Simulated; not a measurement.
# The cost of calculations on Ba8Hf8O24F

The system is a supercell of composition Ba8Hf8O24F with a charge of +1 per cell. A run at the HSE06 level (41 atoms, 1×1×1 shifted k mesh) needed 13 s, on one NVIDIA GB200 GPU and 8 threads of an Arm Neoverse V2. Every run below took under a minute.

Cell: 41 atoms, edges of 8.315 Å, angles of 90°, 14.02 Å³ per atom. Single points with forces, populations and analysis of states, computed with an electronic-structure code. Settings: a 1×1×1 shifted k mesh; no spin polarisation; symmetry off. Each run used one NVIDIA GB200 GPU and 8 threads of an Arm Neoverse V2.
- r²SCAN (plane waves to 500 eV with PAW): 2.7 s; gap 0.30 eV, largest force 0.097 eV/Å
- HSE06 (plane waves to 420 eV with PAW): 13 s; gap 0.84 eV, largest force 0.336 eV/Å

No cost ratio is given, since the runs differ in settings. At one k point in this cell, the results of HSE06 may be off.

The HSE06 run was launched with `dft run in.yaml --threads 8 --pin off --max-ram 118750MiB --runs-dir r --events-out ev --progress --plain --backend cuda --devices 0, --max-vram 170GiB`.

Times are wall-clock times, each measured once on a host shared with other jobs, which makes it rough. Other jobs may have used the GPU too. The times of the program are those of a development build of December 2026. Gaps lie between the cell's highest filled and lowest empty level on the k mesh. The 1×1×1 mesh is coarse, and a denser one would cost more. Results belong to these settings; their convergence is not shown here.
